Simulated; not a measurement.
# C4H4N2Si: results and run times by method

C4H4N2Si (SMILES N#CC(C#N)=C[SiH3]) has 11 atoms, and is taken here as neutral and with spin multiplicity 1. A run at the CCSD(T)/def2-SVP level (122 basis functions) finished in 23 s, on 2 threads of an Intel Xeon at 2.7 GHz. Every run below took under a minute.

Neighbour distances include: Si–C 1.90 Å, C–N 1.16 Å, C–C 1.36 to 1.44 Å, Si–H 1.49 Å. Single points, computed with an electronic-structure code. Each one ran with 2 threads of an Intel Xeon at 2.7 GHz.
- MP2 (def2-TZVPP, 284 functions; 11 frozen orbitals): 14 s; energy −552.79100 hartree, correlation energy −1.10428 hartree
- CCSD(T) (def2-SVP, 122 functions; 11 frozen orbitals): 23 s; energy −552.27633 hartree, correlation energy −0.99303 hartree

No cost ratio is given, since the runs differ in settings.

Another geometry was used too. Neighbour distances include: Si–C 1.89 Å, C–N 1.15 Å, C–C 1.34 to 1.42 Å, Si–H 1.46 Å. Single point, computed with an electronic-structure code. Settings: def2-SVP (122 functions); no search from other starts. r²SCAN-D4 took 2.4 s on 2 threads of an Intel Xeon at 2.7 GHz. Result: energy −553.27886 hartree.

The CCSD(T)/def2-SVP run was launched with `dft run input.yaml --threads 2 --pin off --max-ram 4350MiB --events-out events.jsonl --progress --plain --runs-dir runs`.

Times are wall-clock times, each measured once on a host shared with other jobs, which makes it rough. The times of the program are those of a development build of December 2026. Unless noted, its times include a search for a lower state from other starts. Results belong to these settings; their convergence is not shown here.
